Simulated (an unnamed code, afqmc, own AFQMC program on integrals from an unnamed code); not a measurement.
# CZr: results and run times by method

CZr has 2 atoms, and is taken here with a charge of +1 and with spin multiplicity 2. A run at the full CI/def2-SVP level (45 basis functions) needed 40 s in the unnamed code, on one NVIDIA H100 GPU and 5 threads of an AMD EPYC 7R13 (Zen 3).

Neighbour distances: Zr–C 1.75 Å. Single points, computed with the unnamed code. Settings: core potential.

| Method | Basis | Energy (hartree) | Correlation energy (hartree) | Wall time | Hardware | Notes |
| --- | --- | --- | --- | --- | --- | --- |
| PBE | def2-SVP (45 functions) | −84.60190 | – | 4.3 s | 1 thread, AMD EPYC 7R13 (Zen 3) | unrestricted |
| revPBE | def2-SVP (45 functions) | −84.67884 | – | 2.3 s | 1 thread, AMD EPYC 7R13 (Zen 3) | unrestricted |
| r²SCAN | def2-SVP (45 functions) | −84.63376 | – | 2.5 s | 1 thread, AMD EPYC 7R13 (Zen 3) | unrestricted |
| HF | def2-SVP (45 functions) | −83.92399 | – | 2.2 s | 1 thread, AMD EPYC 7R13 (Zen 3) | unrestricted |
| B3LYP | def2-SVP (45 functions) | −84.64779 | – | 1.5 s | 1 thread, AMD EPYC 7R13 (Zen 3) | unrestricted |
| PBE0 | def2-SVP (45 functions) | −84.57604 | – | 1.6 s | 1 thread, AMD EPYC 7R13 (Zen 3) | unrestricted |
| ωB97M-V | def2-SVP (45 functions) | −84.53630 | – | 11 s | 1 thread, AMD EPYC 7R13 (Zen 3) | unrestricted |
| B2PLYP | def2-SVP (45 functions) | −84.44500 | – | 3.2 s | 1 thread, AMD EPYC 7R13 (Zen 3) | 5 frozen orbitals; unrestricted |
| RPA@PBE | def2-SVP (45 functions) | −84.20439 | −0.30585 | 7.5 s | 1 thread, AMD EPYC 7R13 (Zen 3) | 5 frozen orbitals; unrestricted |
| CCSD(T) | def2-SVP (45 functions) | −84.12482 | −0.21648 | 6.5 s | 1 thread, AMD EPYC 7R13 (Zen 3) | 5 frozen orbitals; restricted open-shell |
| CCSD(T) | def2-TZVPP (87 functions) | −84.21651 | −0.24878 | 41 s | 1 thread, AMD EPYC 7R13 (Zen 3) | 5 frozen orbitals; restricted open-shell; also forces |
| CCSDT(Q) | def2-SVP (45 functions) | −84.12727 | −0.21894 | 23 s | 1 thread, AMD EPYC 7R13 (Zen 3) | 5 frozen orbitals; restricted open-shell |
| CCSDTQ | def2-SVP (45 functions) | −84.12702 | −0.21869 | 18 s | 1 × NVIDIA H100 + 5 threads, AMD EPYC 7R13 (Zen 3) | 5 frozen orbitals; restricted open-shell |
| full CI | def2-SVP (45 functions) | −84.12733 | – | 40 s | 1 × NVIDIA H100 + 5 threads, AMD EPYC 7R13 (Zen 3) | 5 frozen orbitals; restricted open-shell |

No ratio to PBE/def2-SVP is drawn for the higher levels, because of different hardware or settings or searches for a lower state. ⟨S²⟩ of the unrestricted determinant reaches 1.32, against 0.75 for a pure spin state. CCSDTQ/def2-SVP lies 2.20 millihartree below CCSD(T)/def2-SVP. The T1 diagnostic reaches 0.046, so coupled cluster is less dependable here than usual.

Another geometry was used too. Neighbour distances: Zr–C 1.61 Å. The geometry need not be a minimum. Single point, computed with afqmc (an in-house AFQMC program). Settings: def2-TZVP (71 functions); unrestricted; 7 correlated electrons; integrals made beforehand. AFQMC/HF (phaseless, with the HF trial state; statistical error 0.78 millihartree) result: energy −84.17792 hartree.

The full CI/def2-SVP run was launched with `dft run in.yaml --threads 5 --pin off --events-out ev --progress --plain --max-ram 90624MiB --backend cuda --devices 0, --max-vram 75GiB`.

Times are wall-clock times, each measured once on a shared host, where other jobs can slow it. Other jobs may have used the GPU too. The unnamed code was a development build of December 2026, and later builds may differ in speed. Unless noted, its times include a search for a lower state from other starts. Results belong to these settings; their convergence is not shown here.
